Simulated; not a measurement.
Si15C15Sb: results and run times by method

The system is a supercell of composition Si15C15Sb with a charge of −2 per cell. A run at the HSE06 level (31 atoms, 1×1×1 shifted k mesh) finished in 16 s, on 8 threads of an Intel Xeon 6975P-C (Granite Rapids), building on an earlier run.

Cell: 31 atoms, edges of 6.188, 6.188 and 10.129 Å, angles of 90°, 90° and 120°, 10.83 Å³ per atom. Single points with forces, run with an electronic-structure code. Settings: a 1×1×1 shifted k mesh; spin-polarised; total moment held. Each run used 8 threads of an Intel Xeon 6975P-C (Granite Rapids).

Method  Basis                         Gap (eV)  Largest force (eV/Å)  Net moment (μB)  Wall time  Notes
PBE     PAW (an earlier set), 550 eV  0.49      0.022                 1.00             2.0 s
r²SCAN  PAW (an earlier set), 500 eV  0.88      0.133                 1.00             3.4 s
HSE06   PAW (an earlier set), 420 eV  –         0.178                 –                16 s       started from an earlier run; also populations, field gradients and analysis of states

No ratio to PBE is drawn for r²SCAN or HSE06, since the runs differ in settings. At one k point in this cell, the results of HSE06 may be off.

The HSE06 run was launched with:
    dft run input.yaml --threads 8 --pin off --max-ram 19783MiB --backend cpu --events-out ev --progress --plain --runs-dir out

Each time is the wall time of a single run on a shared host, where other jobs can slow it. The program was a development build of December 2026, and later builds may differ in speed. With spin, its times can include a search for a lower state. Gaps lie between the cell's highest filled and lowest empty level on the k mesh. The 1×1×1 mesh is coarse, and a denser one would cost more. The results hold for the settings shown, and need not be converged.
